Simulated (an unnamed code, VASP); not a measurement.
# BiP3Te: results and run times by method

The system is a crystal of composition BiP3Te. A relaxation of cell and atoms at the r²SCAN+rVV10 level (5 atoms, 6×6×6 k mesh) finished in 82 s in the unnamed code, on 2 threads of an Intel Xeon at 2.5 GHz (Skylake/Cascade Lake).

Starting cell: 5 atoms, space group Pm-3m, edges of 5.005 Å, angles of 90°, 25.08 Å³ per atom. Relaxation of cell and atoms, computed with the unnamed code. Settings: plane waves to 500 eV with PAW; a 6×6×6 k mesh; no spin polarisation. r²SCAN+rVV10 took 82 s on 2 threads of an Intel Xeon at 2.5 GHz (Skylake/Cascade Lake). Result: relaxed volume 25.02 Å³/atom, no gap.

The cell is the same as at the start above. Single point, computed with VASP 6.6.1. Settings: plane waves to 500 eV with PAW (Bi_d, P, Te); a 4×4×4 k mesh; no spin polarisation; PBEsol. Result: no gap, pressure 0.1 GPa.

The r²SCAN+rVV10 run was launched with `dft run input.yaml --threads 2 --pin off --max-ram 2211MiB --backend cpu --events-out ev --progress --plain --runs-dir out`.

Times are wall-clock times, each measured once on a shared host, where other jobs can slow it. The unnamed code was a development build of December 2026, and later builds may differ in speed. Results belong to these settings; their convergence is not shown here.
